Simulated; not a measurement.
Timings for BOF2: LDA, CCSD(T) and more

BOF2 (SMILES [O]B(F)F) has 4 atoms, and is taken here as neutral and with spin multiplicity 2. A run at the CCSD(T)/def2-QZVPP level (228 basis functions) took 6.5 s, on one NVIDIA H100 GPU and 2 threads of an AMD EPYC 7R13 (Zen 3). Every run below took under ten seconds.

Neighbour distances: B–F 1.31 Å, B–O 1.36 Å. Single points, run with an electronic-structure code. Settings: unrestricted.

Method     Basis                       Energy (hartree)  Correlation energy (hartree)  Dipole (D)  Wall time  Hardware                                            Notes
LDA        def2-TZVPP (124 functions)  −297.89778        –                             –           1.6 s      2 threads, AMD EPYC 7R13 (Zen 3)
BLYP-D4    def2-TZVPP (124 functions)  −299.95592        –                             –           2.7 s      2 threads, AMD EPYC 7R13 (Zen 3)
B97M-V     def2-TZVPP (124 functions)  −299.89873        –                             –           4.9 s      2 threads, AMD EPYC 7R13 (Zen 3)
r²SCAN-D4  def2-TZVPP (124 functions)  −299.85119        –                             0.18        3.3 s      2 threads, AMD EPYC 7R13 (Zen 3)                    also forces
BHLYP-D4   def2-TZVPP (124 functions)  −299.87573        –                             –           4.9 s      2 threads, AMD EPYC 7R13 (Zen 3)
HSE06-D4   def2-TZVPP (124 functions)  −299.66563        –                             –           3.6 s      2 threads, AMD EPYC 7R13 (Zen 3)
PBE0-D4    def2-TZVPP (124 functions)  −299.67826        –                             –           2.8 s      2 threads, AMD EPYC 7R13 (Zen 3)
B2PLYP     def2-TZVPP (124 functions)  −299.80948        –                             –           4.0 s      2 threads, AMD EPYC 7R13 (Zen 3)                    4 frozen orbitals
RPA@PBE    def2-TZVPP (124 functions)  −299.81588        −1.18526                      –           5.5 s      2 threads, AMD EPYC 7R13 (Zen 3)                    4 frozen orbitals
CCSD(T)    def2-TZVPP (124 functions)  −299.49192        −0.80137                      –           6.0 s      1 × NVIDIA H100 + 2 threads, AMD EPYC 7R13 (Zen 3)  4 frozen orbitals
CCSD(T)    def2-QZVPP (228 functions)  −299.57515        −0.87111                      –           6.5 s      1 × NVIDIA H100 + 2 threads, AMD EPYC 7R13 (Zen 3)  4 frozen orbitals

No ratio to LDA/def2-TZVPP is drawn for the higher levels, because of different hardware or settings or searches for a lower state. A busy host probably lengthened the run of HSE06-D4/def2-TZVPP.

The CCSD(T)/def2-QZVPP run was launched with:
    dft run in.yaml --threads 2 --pin off --events-out ev --progress --plain --max-ram 22528MiB --backend cuda --devices 0, --max-vram 18GiB

Times are wall-clock times, each measured once on a shared host, where other jobs can slow it. Other jobs may have used the GPU too. The program was a development build of December 2026, and later builds may differ in speed. Unless noted, its times include a search for a lower state from other starts. The results hold for the settings shown, and need not be converged.
